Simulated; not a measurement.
# CH6AlFGe: results and run times by method

CH6AlFGe (SMILES [CH3][GeH2][AlH][F]) has 10 atoms, and is taken here as neutral and with spin multiplicity 1. A run at the CCSD(T)/def2-SVP level (108 basis functions) took 8.1 s, on 2 threads of an Arm Neoverse V2.

Neighbour distances include: Al–Ge 2.47 Å, Ge–C 1.96 Å, Al–F 1.67 Å, Ge–H 1.55 Å. Single points, run with an electronic-structure code. Each one ran with 2 threads of an Arm Neoverse V2.

| Method | Basis | Energy (hartree) | Correlation energy (hartree) | HOMO–LUMO gap (eV) | Dipole (D) | Wall time | Notes |
| --- | --- | --- | --- | --- | --- | --- | --- |
| PBE0 | def2-TZVPD (228 functions) | −2460.60967 | – | 5.94 | 1.32 | 7.5 s | also forces |
| MP2 | def2-TZVPP (236 functions) | −2459.00371 | −0.77203 | – | – | 4.5 s | 16 frozen orbitals |
| CCSD(T) | def2-SVP (108 functions) | −2458.39012 | −0.68182 | – | – | 8.1 s | 16 frozen orbitals |

No ratio to PBE0/def2-TZVPD is drawn for MP2/def2-TZVPP or CCSD(T)/def2-SVP, since the runs differ in settings.

Another geometry was used too. Neighbour distances include: Al–Ge 2.43 Å, Ge–C 1.99 Å, Al–F 1.65 Å, Ge–H 1.52 Å. Single point, computed with an electronic-structure code. Settings: def2-SVP (108 functions); no search from other starts. r²SCAN-D4 took 1.8 s on 2 threads of an Arm Neoverse V2. Result: energy −2460.51007 hartree.

The CCSD(T)/def2-SVP run was launched with `dft run input.yaml --threads 2 --pin off --max-ram 4350MiB --events-out events.jsonl --progress --plain --runs-dir runs`.

Times are wall-clock times, each measured once on a shared host, where other jobs can slow it. The times of the program are those of a development build of December 2026. Unless noted, its times include a search for a lower state from other starts. The results hold for the settings shown, and need not be converged.
